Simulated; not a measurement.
# What HF and r²SCAN cost for CH2InSi

CH2InSi (SMILES [CH]1=[Si][InH]1) has 5 atoms, and is taken here as neutral and with spin multiplicity 2. A run at the r²SCAN-D4/def2-SVP level (68 basis functions) finished in 9.7 s, on 1 thread of an Intel Xeon at 2.5 GHz (Skylake/Cascade Lake). Every run below took under a minute.

Neighbour distances include: In–Si 3.06 Å, In–C 2.37 Å, Si–C 1.74 Å, In–H 2.04 Å. Single points, computed with an electronic-structure code. Settings: unrestricted. Each run used 1 thread of an Intel Xeon at 2.5 GHz (Skylake/Cascade Lake).

| Method | Basis | Energy (hartree) | Wall time | Notes |
| --- | --- | --- | --- | --- |
| r²SCAN-D4 | def2-SVP (68 functions) | −518.70177 | 9.7 s | no search from other starts; core potential |
| HF | STO-3G (43 functions) | −6006.84475 | 19 s |  |

No cost ratio is given, since the runs differ in settings. ⟨S²⟩ of the unrestricted determinant reaches 1.30, against 0.75 for a pure spin state. A busy host probably lengthened the run of HF/STO-3G.

The r²SCAN-D4/def2-SVP run was launched with `dft run input.yaml --threads 1 --pin off --max-ram 2610MiB --events-out events.jsonl --progress --plain --runs-dir runs`.

Each time is the wall time of a single run on a shared host, where other jobs can slow it. The times of the program are those of a development build of December 2026. Unless noted, its times include a search for a lower state from other starts. The results hold for the settings shown, and need not be converged.
